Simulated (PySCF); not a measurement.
How long does PBE0 take for C5H12P2?

C5H12P2 (SMILES C=CCP(=C)(C)P) has 19 atoms, and is taken here as neutral and with spin multiplicity 1. An NMR calculation at the PBE0/pcSseg-1 level (193 basis functions) took 28 s in PySCF, on 1 thread of an Arm Neoverse V2.

Neighbour distances include: P–P 2.27 Å, C–P 1.71 to 1.84 Å, C–C 1.32 to 1.49 Å, P–H 1.39 Å. NMR calculation with field gradients, run with PySCF 2.14.0 (with in-house routines). Settings: pcSseg-1 (193 functions); density fitting. PBE0 took 28 s on 1 thread of an Arm Neoverse V2. Result: mean C shielding 116.0 ppm, mean H shielding 28.97 ppm, HOMO–LUMO gap 5.06 eV.

Another geometry was used too. Neighbour distances include: P–P 2.27 Å, C–P 1.71 to 1.85 Å, C–C 1.32 to 1.49 Å, P–H 1.39 Å. NMR calculation, run with PySCF 2.14.0 (with in-house routines). Settings: pcSseg-1 (193 functions); density fitting; continuum solvent, chloroform. revPBE took 28 s on 1 thread of an Arm Neoverse V2. Result: mean C shielding 114.2 ppm, mean H shielding 29.01 ppm, HOMO–LUMO gap 3.18 eV.

Each time is the wall time of a single run on a shared host, where other jobs can slow it. The results hold for the settings shown, and need not be converged.
